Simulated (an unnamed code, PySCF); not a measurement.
# What CCSD(T) cost for C3H5F2

C3H5F2 (SMILES CC[C](F)F) has 10 atoms, and is taken here as neutral and with spin multiplicity 2. A run at the CCSD(T)/def2-SVP level (95 basis functions) needed 24 s in the unnamed code, on 2 threads of an Arm Neoverse V2.

Neighbour distances: C–F 1.34 Å, C–C 1.49 to 1.54 Å, C–H 1.10 Å. Single points, computed with the unnamed code. Settings: unrestricted. Hardware for each run: 2 threads of an Arm Neoverse V2.

| Method | Basis | Energy (hartree) | Correlation energy (hartree) | Wall time | Notes |
| --- | --- | --- | --- | --- | --- |
| MP2 | def2-TZVPP (225 functions) | −316.46292 | −0.97883 | 5.1 s | 5 frozen orbitals |
| CCSD(T) | def2-SVP (95 functions) | −315.92731 | −0.82310 | 24 s | 5 frozen orbitals |

No ratio is drawn from the two times, since the runs differ in settings.

Another geometry was used too. Neighbour distances: C–F 1.33 Å, C–C 1.49 to 1.52 Å, C–H 1.10 to 1.11 Å. Single points, computed with PySCF 2.14.0 (with in-house routines). Settings: unrestricted; density fitting. Each one ran with 1 thread of an Arm Neoverse V1.

| Method | Basis | Energy (hartree) | Dipole (D) |
| --- | --- | --- | --- |
| LDA | 6-311+G** (140 functions) | −314.69134 | 2.11 |
| M06-2X | cc-pVTZ (220 functions) | −316.95520 | 2.04 |

Another geometry was used too. Neighbour distances: C–F 1.34 Å, C–C 1.48 to 1.54 Å, C–H 1.09 Å. Single point, run with the unnamed code. Settings: def2-SVP (95 functions); unrestricted; no search from other starts. r²SCAN-D4 took 2.3 s on 2 threads of an Arm Neoverse V2. Result: energy −316.55571 hartree.

The CCSD(T)/def2-SVP run was launched with `dft run input.yaml --threads 2 --pin off --max-ram 4350MiB --events-out events.jsonl --progress --plain --runs-dir runs`.

Times are wall-clock times, each measured once on a shared host, where other jobs can slow it. The unnamed code was a development build of December 2026, and later builds may differ in speed. Unless noted, its times include a search for a lower state from other starts. Results belong to these settings; their convergence is not shown here.
